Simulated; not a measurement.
How long does HSE06 take for B2Si126?

The system is a supercell of composition B2Si126. A run at the HSE06 level (128 atoms, 1×1×1 shifted k mesh) took 1.9 min, on one NVIDIA H100 GPU and 4 threads of an AMD EPYC 7R13 (Zen 3), building on an earlier run.

Cell: 128 atoms, edges of 15.471 Å, angles of 60°, 20.46 Å³ per atom. Single points with forces, run with an electronic-structure code. Settings: spin-polarised; total moment held. Hardware for each run: one NVIDIA H100 GPU and 4 threads of an AMD EPYC 7R13 (Zen 3).

Method  Basis                         k mesh         Gap (eV)  Largest force (eV/Å)  Net moment (μB)  Wall time  Notes
PBE     PAW (an earlier set), 420 eV  2×2×2 shifted  none      0.113                 2.00             58 s       started from an earlier run; also populations, field gradients and analysis of states
r²SCAN  PAW (an earlier set), 500 eV  2×2×2 shifted  none      0.209                 2.00             19 s
HSE06   PAW (an earlier set), 420 eV  1×1×1 shifted  –         0.111                 –                1.9 min    started from an earlier run; also populations, field gradients and analysis of states

No ratio to PBE is drawn for r²SCAN or HSE06, since the runs differ in settings. At one k point in this cell, the results of HSE06 may be off.

Times are wall-clock times, each measured once on a host shared with other jobs, which makes it rough. Other jobs may have used the GPU too. The program was a development build of December 2026, and later builds may differ in speed. With spin, its times can include a search for a lower state. The results hold for the settings shown, and need not be converged.
